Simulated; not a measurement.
# Timings for Si22NO48: PBE, HSE06 and more

The system is a supercell of composition Si22NO48 with a charge of −1 per cell. A run at the HSE06 level (71 atoms, 1×1×1 k mesh) needed 32 s, on 8 threads of an Intel Xeon 6975P-C (Granite Rapids), building on an earlier run. Every run below took under a minute.

Cell: 71 atoms, edges of 10.042, 10.042 and 11.019 Å, angles of 90°, 90° and 120°, 13.55 Å³ per atom. Single points with forces, run with an electronic-structure code. Settings: a 1×1×1 k mesh; no spin polarisation. Each one ran with 8 threads of an Intel Xeon 6975P-C (Granite Rapids).

| Method | Basis | Gap (eV) | Largest force (eV/Å) | Wall time | Notes |
| --- | --- | --- | --- | --- | --- |
| PBE | PAW (an earlier set), 420 eV | 0.93 | 0.013 | 1.4 s | started from an earlier run |
| r²SCAN | PAW (an earlier set), 500 eV | 1.09 | 0.920 | 5.5 s |  |
| HSE06 | PAW (an earlier set), 420 eV | 1.94 | 2.270 | 32 s | started from an earlier run; also populations and analysis of states |

No ratio to PBE is drawn for r²SCAN or HSE06, since the runs differ in settings. The gap is 1.01 eV wider with HSE06 than with PBE.

The HSE06 run was launched with `dft run input.yaml --threads 8 --pin off --max-ram 19783MiB --backend cpu --events-out ev --progress --plain --runs-dir out`.

Times are wall-clock times, each measured once on a shared host, where other jobs can slow it. The program was a development build of December 2026, and later builds may differ in speed. Gaps lie between the cell's highest filled and lowest empty level on the k mesh. The 1×1×1 mesh is coarse, and a denser one would cost more. Results belong to these settings; their convergence is not shown here.
